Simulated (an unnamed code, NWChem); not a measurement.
The cost of calculations on C3H4B

C3H4B (SMILES BC1=C[CH]1) has 8 atoms, and is taken here as neutral and with spin multiplicity 2. A run at the B3LYP/6-31G* level (68 basis functions) took 65 s in NWChem, on 1 thread of an Intel Xeon Platinum 8259CL (Cascade Lake).

Neighbour distances: C–C 1.33 to 1.45 Å, B–C 1.48 Å, C–H 1.06 Å, B–H 1.17 Å. Single points with forces, computed with NWChem 7.3.0. Settings: unrestricted. Hardware for each run: 1 thread of an Intel Xeon Platinum 8259CL (Cascade Lake).

Method  Basis                  Energy (hartree)  Dipole (D)  Wall time  Notes
HF      3-21G (44 functions)   −139.67004        3.61        4.2 s
B3LYP   6-31G* (68 functions)  −141.43100        3.81        65 s       Cartesian functions

No cost ratio is given, since the runs differ in settings.

Neighbour distances: C–C 1.33 to 1.45 Å, B–C 1.48 Å, C–H 1.06 Å, B–H 1.17 Å. Single point, computed with the unnamed code. Settings: def2-SVP (76 functions); unrestricted; no search from other starts. r²SCAN-D4 result: energy −141.22888 hartree.

The B3LYP/6-31G* run was launched with:
    python run.py

Each time is the wall time of a single run on a host shared with other jobs, which makes it rough. The results hold for the settings shown, and need not be converged.
